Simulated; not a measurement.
# How long does CCSD(T) take for CH3ClMoO2S?

CH3ClMoO2S has 9 atoms, and is taken here as neutral and with spin multiplicity 3, which need not be its ground state. A run at the CCSD(T)/def2-SVP level (124 basis functions) took 4.5 min, on 2 threads of an Arm Neoverse V2.

Neighbour distances include: Mo–Cl 2.30 Å, Mo–S 2.32 Å, Mo–O 1.66 to 1.84 Å, C–O 1.40 Å. Single points, run with an electronic-structure code. Settings: unrestricted; core potential. Each run used 2 threads of an Arm Neoverse V2.
- MP2 (def2-TZVPP, 275 functions; 13 frozen orbitals): 2.0 min; energy −1115.63333 hartree, correlation energy −1.53673 hartree
- CCSD(T) (def2-SVP, 124 functions; 13 frozen orbitals): 4.5 min; energy −1114.73289 hartree, correlation energy −1.19633 hartree

No ratio is drawn from the two times, since the runs differ in settings.

Another geometry was used too. Neighbour distances include: Mo–Cl 2.27 Å, Mo–S 2.11 Å, Mo–O 1.66 to 1.82 Å, C–O 1.40 Å. Single point, run with an electronic-structure code. Settings: def2-SVPD (178 functions); unrestricted; core potential. PBE0 took 55 s on 2 threads of an Arm Neoverse V2. Result: energy −1116.12148 hartree.

Another geometry was used too. Neighbour distances include: Mo–Cl 2.37 Å, Mo–S 2.27 Å, Mo–O 1.63 to 1.73 Å, C–O 1.38 Å. Single point, computed with an electronic-structure code. Settings: def2-SVP (124 functions); unrestricted; no search from other starts; core potential. r²SCAN-D4 took 9.3 s on 2 threads of an Arm Neoverse V2. Result: energy −1116.50330 hartree.

The CCSD(T)/def2-SVP run was launched with `dft run input.yaml --threads 2 --pin off --max-ram 5220MiB --events-out events.jsonl --progress --plain --runs-dir runs`.

Times are wall-clock times, each measured once on a shared host, where other jobs can slow it. The times of the program are those of a development build of December 2026. Unless noted, its times include a search for a lower state from other starts. Results belong to these settings; their convergence is not shown here.
